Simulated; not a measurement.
# How long does CCSD(T) take for SnSiBrCl2?

SnSiBrCl2 has 5 atoms, and is taken here with a charge of +1 and with spin multiplicity 1. A run at the CCSD(T)/def2-SVP level (112 basis functions) took 12 s, on 2 threads of an Intel Xeon Platinum 8259CL (Cascade Lake). Every run below took under a minute.

Neighbour distances: Sn–Br 2.47 Å, Sn–Cl 2.94 Å, Si–Cl 2.15 Å. Single points, computed with an electronic-structure code. Settings: core potential. Hardware for each run: 2 threads of an Intel Xeon Platinum 8259CL (Cascade Lake).
- PBE0 (def2-TZVPD, 248 functions; also forces): 18 s; energy −3997.55344 hartree, HOMO–LUMO gap 4.88 eV
- MP2 (def2-TZVPP, 224 functions; 28 frozen orbitals): 12 s; energy −3994.67009 hartree, correlation energy −1.03519 hartree
- CCSD(T) (def2-SVP, 112 functions; 28 frozen orbitals): 12 s; energy −3993.60607 hartree, correlation energy −0.71049 hartree

No ratio to PBE0/def2-TZVPD is drawn for MP2/def2-TZVPP or CCSD(T)/def2-SVP, since the runs differ in settings.

Another geometry was used too. Neighbour distances: Sn–Br 2.50 Å, Sn–Cl 2.83 Å, Si–Cl 2.08 Å. Single point, run with an electronic-structure code. Settings: def2-SVP (112 functions); no search from other starts; core potential. r²SCAN-D4 took 2.1 s on 2 threads of an Intel Xeon Platinum 8259CL (Cascade Lake). Result: energy −3997.51518 hartree, HOMO–LUMO gap 3.25 eV.

The CCSD(T)/def2-SVP run was launched with `dft run input.yaml --threads 2 --pin off --max-ram 4350MiB --events-out events.jsonl --progress --plain --runs-dir runs`.

Each time is the wall time of a single run on a shared host, where other jobs can slow it. The times of the program are those of a development build of December 2026. Unless noted, its times include a search for a lower state from other starts. Results belong to these settings; their convergence is not shown here.
